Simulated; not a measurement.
# Timings for LaCl: PBE, r²SCAN and more

The system is a crystal of composition LaCl. A relaxation of cell and atoms at the r²SCAN level (4 atoms, 9×9×9 k mesh) needed 51 s, on 8 threads of an Arm Neoverse V2. Every run below took under a minute.

Starting cell: 4 atoms, space group R-3m, edges of 9.530 Å, angles of 24.9°, 33.86 Å³ per atom. Relaxations of cell and atoms, run with an electronic-structure code. Settings: a 9×9×9 k mesh; no spin polarisation.

| Method | Basis | Relaxed volume (Å³/atom) | Gap (eV) | Wall time | Hardware | Notes |
| --- | --- | --- | --- | --- | --- | --- |
| PBE | PAW, 420 eV | 36.18 | none | 33 s | 8 threads, Arm Neoverse V1 |  |
| PBEsol | PAW, 420 eV | 31.38 | none | 28 s | 8 threads, Arm Neoverse V1 |  |
| r²SCAN | PAW, 500 eV | 34.16 | none | 51 s | 8 threads, Arm Neoverse V2 | also fields on a grid |

No ratio to PBE is drawn for r²SCAN, since the runs differ in hardware and settings.

The r²SCAN run was launched with `dft run input.yaml --threads 8 --pin off --max-ram 14336MiB --backend cpu --events-out ev --progress --plain --runs-dir out`.

Times are wall-clock times, each measured once on a host shared with other jobs, which makes it rough. The times of the program are those of a development build of December 2026. The results hold for the settings shown, and need not be converged.
